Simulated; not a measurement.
# How long does r²SCAN take for CH5AlGe?

CH5AlGe (SMILES [CH3][Ge][AlH2]) has 8 atoms, and is taken here as neutral and with spin multiplicity 1. A run at the r²SCAN-D4/def2-SVP level (89 basis functions) needed 0.78 s, on 2 threads of an Intel Xeon 6975P-C (Granite Rapids).

Neighbour distances: Al–Ge 2.54 Å, Ge–C 2.03 Å, Al–H 1.57 to 1.58 Å, C–H 1.09 Å. Single points, computed with an electronic-structure code. Each run used 2 threads of an Intel Xeon 6975P-C (Granite Rapids).

| Method | Basis | Energy (hartree) | HOMO–LUMO gap (eV) | Wall time | Notes |
| --- | --- | --- | --- | --- | --- |
| r²SCAN-D4 | def2-SVP (89 functions) | −2360.04411 | 1.12 | 0.78 s | no search from other starts |
| HF | STO-3G (37 functions) | −2330.99843 | – | 0.12 s |  |

No cost ratio is given, since the runs differ in settings.

The r²SCAN-D4/def2-SVP run was launched with `dft run input.yaml --threads 2 --pin off --max-ram 4350MiB --events-out events.jsonl --progress --plain --runs-dir runs`.

Each time is the wall time of a single run on a host shared with other jobs, which makes it rough. The program was a development build of December 2026, and later builds may differ in speed. Unless noted, its times include a search for a lower state from other starts. The results hold for the settings shown, and need not be converged.
